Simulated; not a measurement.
# How long does r²SCAN take for LaSc3F2?

The system is a crystal of composition LaSc3F2. A run at the r²SCAN level (6 atoms, 6×6×6 k mesh) took 19 s, on 1 thread of an Intel Xeon at 2.7 GHz. Every run below took under a minute.

Cell: 6 atoms, space group R-3m, edges of 5.102 Å, angles of 88.5°, 22.11 Å³ per atom. Single points with forces and stress, run with an electronic-structure code. Settings: no spin polarisation. Each one ran with 1 thread of an Intel Xeon at 2.7 GHz.

| Method | Basis | k mesh | Gap (eV) | Pressure (GPa) | Largest force (eV/Å) | Wall time |
| --- | --- | --- | --- | --- | --- | --- |
| PBE | PAW, 420 eV | 3×3×3 | none | 0.0 | 0.009 | 2.7 s |
| r²SCAN | PAW, 500 eV | 6×6×6 | none | −0.9 | 0.048 | 19 s |

No ratio is drawn from the two times, since the runs differ in settings.

The r²SCAN run was launched with `dft run input.yaml --threads 1 --pin off --max-ram 2560MiB --backend cpu --events-out ev --progress --plain --runs-dir out`.

Each time is the wall time of a single run on a shared host, where other jobs can slow it. The program was a development build of December 2026, and later builds may differ in speed. The results hold for the settings shown, and need not be converged.
